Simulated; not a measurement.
# How long does PBE0 take for C13H10N2?

C13H10N2 has 25 atoms, and is taken here as neutral and with spin multiplicity 3, which need not be its ground state. A run at the PBE0-D4/def2-SVP level (260 basis functions) needed 30 s, on 4 threads of an Arm Neoverse V1. Every run below took under a minute.

Neighbour distances: C–N 1.16 to 1.17 Å, C–C 1.39 to 1.88 Å, C–H 1.09 to 1.10 Å. Single points, run with an electronic-structure code. Settings: def2-SVP (260 functions); unrestricted; no search from other starts. Hardware for each run: 4 threads of an Arm Neoverse V1.

| Method | Energy (hartree) | Wall time | Notes |
| --- | --- | --- | --- |
| PBE-D4 | −609.50066 | 13 s | started from an earlier run |
| PBE0-D4 | −609.54117 | 30 s |  |

No cost ratio is given, since the runs differ in settings.

The PBE0-D4 run was launched with `dft run in.yaml --threads 4 --pin off --events-out ev --progress --plain --max-ram 6963MiB`.

Times are wall-clock times, each measured once on a shared host, where other jobs can slow it. The program was a development build of December 2026, and later builds may differ in speed. Results belong to these settings; their convergence is not shown here.
